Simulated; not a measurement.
How long does CCSD(T) take for Au4?

Au4 has 4 atoms, and is taken here as neutral and with spin multiplicity 1. A run at the CCSD(T)/def2-SVP level (128 basis functions) finished in 2.1 min, on 4 threads of an Arm Neoverse V1, building on an earlier run. Every run below took under five minutes.

Neighbour distances: Au–Au 2.66 to 2.72 Å. Single points, run with an electronic-structure code. Settings: no search from other starts; core potential; started from an earlier run. Each one ran with 4 threads of an Arm Neoverse V1.

Method     Basis                      Energy (hartree)  Correlation energy (hartree)  HOMO–LUMO gap (eV)  Wall time  Notes
PBE-D4     def2-TZVP (160 functions)  −543.20672        –                             0.97                2.7 s      also forces
B97M-V     def2-TZVP (160 functions)  −542.97723        –                             0.95                11 s
r²SCAN-D4  def2-TZVP (160 functions)  −543.26087        –                             1.12                6.0 s
HF         def2-TZVP (160 functions)  −539.21984        –                             5.69                2.1 s
B3LYP-D4   def2-TZVP (160 functions)  −543.23279        –                             1.93                4.2 s
HSE06-D4   def2-TZVP (160 functions)  −543.00494        –                             1.53                3.6 s
PBE0-D4    def2-TZVP (160 functions)  −543.00575        –                             2.23                3.6 s
B2PLYP     def2-TZVP (160 functions)  −542.23666        –                             –                   6.5 s      no frozen orbitals
MP2        def2-TZVP (160 functions)  −540.95784        −1.73800                      –                   3.0 s      no frozen orbitals
RPA@PBE    def2-TZVP (160 functions)  −541.29866        −2.18098                      –                   7.5 s      no frozen orbitals
CCSD(T)    def2-SVP (128 functions)   −540.58994        −1.39535                      –                   2.1 min    no frozen orbitals

No ratio to PBE-D4/def2-TZVP is drawn for the higher levels, since the runs differ in settings.

The CCSD(T)/def2-SVP run was launched with:
    dft run in.yaml --threads 4 --pin off --events-out ev --progress --plain --max-ram 3916MiB

Each time is the wall time of a single run on a shared host, where other jobs can slow it. The times of the program are those of a development build of December 2026. The results hold for the settings shown, and need not be converged.
